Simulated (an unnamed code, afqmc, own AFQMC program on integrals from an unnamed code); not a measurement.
BSiH3: results and run times by method

BSiH3 has 5 atoms, and is taken here as neutral and with spin multiplicity 1. A run at the CCSD(T)/def2-QZVPPD level (238 basis functions) needed 4.5 s in the unnamed code, on one NVIDIA H100 GPU and 1 thread of an AMD EPYC 7R13 (Zen 3).

Neighbour distances: B–Si 1.82 Å, Si–H 1.71 Å, B–H 1.18 to 1.32 Å. Single points, run with the unnamed code.

Method    Basis                        Energy (hartree)  Correlation energy (hartree)  HOMO–LUMO gap (eV)  Wall time  Hardware                                            Notes
PBE       cc-pVDZ (47 functions)       −315.86283        –                             3.40                0.46 s     1 thread, AMD EPYC 7R13 (Zen 3)
r²SCAN    cc-pVDZ (47 functions)       −316.01051        –                             –                   1.0 s      1 thread, AMD EPYC 7R13 (Zen 3)
HF        cc-pVDZ (47 functions)       −315.26680        –                             –                   0.46 s     1 thread, AMD EPYC 7R13 (Zen 3)                     unrestricted
B3LYP     cc-pVDZ (47 functions)       −316.08371        –                             –                   0.61 s     1 thread, AMD EPYC 7R13 (Zen 3)
PBE0      cc-pVDZ (47 functions)       −315.89860        –                             5.31                0.61 s     1 thread, AMD EPYC 7R13 (Zen 3)
ωB97M-V   cc-pVDZ (47 functions)       −316.01697        –                             9.38                2.1 s      1 thread, AMD EPYC 7R13 (Zen 3)
PBE-QIDH  cc-pVDZ (47 functions)       −315.78989        –                             –                   0.88 s     1 thread, AMD EPYC 7R13 (Zen 3)                     6 frozen orbitals
RPA@PBE   cc-pVDZ (47 functions)       −315.61337        −0.36149                      –                   0.85 s     1 thread, AMD EPYC 7R13 (Zen 3)                     6 frozen orbitals
CCSD(T)   cc-pVDZ (47 functions)       −315.49934        −0.23254                      –                   0.52 s     1 thread, AMD EPYC 7R13 (Zen 3)                     6 frozen orbitals
CCSD(T)   def2-QZVPPD (238 functions)  −315.57829        −0.28506                      –                   4.5 s      1 × NVIDIA H100 + 1 thread, AMD EPYC 7R13 (Zen 3)   6 frozen orbitals
BCCD(T)   cc-pVDZ (47 functions)       −315.49938        −0.23258                      –                   0.61 s     1 thread, AMD EPYC 7R13 (Zen 3)                     6 frozen orbitals
CCSDT(Q)  cc-pVDZ (47 functions)       −315.50091        −0.23411                      –                   6.0 s      1 thread, AMD EPYC 7R13 (Zen 3)                     6 frozen orbitals
CCSDTQ    cc-pVDZ (47 functions)       −315.50093        −0.23413                      –                   7.0 s      1 × NVIDIA H100 + 2 threads, AMD EPYC 7R13 (Zen 3)  6 frozen orbitals

At the same numerical settings on the same kind of machine, ωB97M-V/cc-pVDZ took about 2.1 times as long as r²SCAN/cc-pVDZ, and CCSDT(Q)/cc-pVDZ about 6.0 times. No ratio to r²SCAN/cc-pVDZ is drawn for the other higher levels, because of different hardware or settings or a very short run. CCSDTQ/cc-pVDZ lies 1.59 millihartree below CCSD(T)/cc-pVDZ.

The geometry is the same as above. Single points, computed with afqmc (an in-house AFQMC program). Settings: 10 correlated electrons; integrals made beforehand.

Method    Basis                       Energy (hartree)  Hardware                                            Notes
AFQMC/HF  cc-pVDZ (47 functions)      −315.50278        1 thread, Arm Neoverse V1                           phaseless, with the HF trial state; statistical error 1.92 millihartree
AFQMC/HF  aug-cc-pVDZ (77 functions)  −315.51209        1 × NVIDIA H100 + 2 threads, AMD EPYC 7R13 (Zen 3)  phaseless, with the HF trial state; statistical error 0.93 millihartree

The CCSD(T)/def2-QZVPPD run was launched with:
    dft run in.yaml --threads 1 --pin off --events-out ev --progress --plain --max-ram 24576MiB --backend cuda --devices 0, --max-vram 18GiB

Each time is the wall time of a single run on a host shared with other jobs, which makes it rough. Other jobs may have used the GPU too. The times of the unnamed code are those of a development build of December 2026. Unless noted, its times include a search for a lower state from other starts. Results belong to these settings; their convergence is not shown here.
